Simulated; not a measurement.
# B9P9H24: results and run times by method

B9P9H24 has 42 atoms, and is taken here as neutral and with spin multiplicity 3, which need not be its ground state. A run at the PBE0-D4/def2-TZVP level (756 basis functions) needed 28 s, on one NVIDIA H100 GPU and 2 threads of an AMD EPYC 7R13 (Zen 3).

Neighbour distances: B–P 1.95 to 1.99 Å, P–H 1.43 Å, B–H 1.22 Å. Single points, computed with an electronic-structure code. Settings: def2-TZVP (756 functions); unrestricted; no search from other starts; density fitting. Each one ran with one NVIDIA H100 GPU and 2 threads of an AMD EPYC 7R13 (Zen 3).
- PBE-D4 (started from an earlier run): 22 s; energy −3308.86095 hartree
- PBE0-D4: 28 s; energy −3309.18937 hartree

No cost ratio is given, since the runs differ in settings.

The PBE0-D4 run was launched with `dft run in.yaml --threads 2 --pin off --events-out ev --progress --plain --max-ram 22528MiB --backend cuda --devices 0, --max-vram 18GiB`.

Times are wall-clock times, each measured once on a shared host, where other jobs can slow it. Other jobs may have used the GPU too. The program was a development build of December 2026, and later builds may differ in speed. The results hold for the settings shown, and need not be converged.
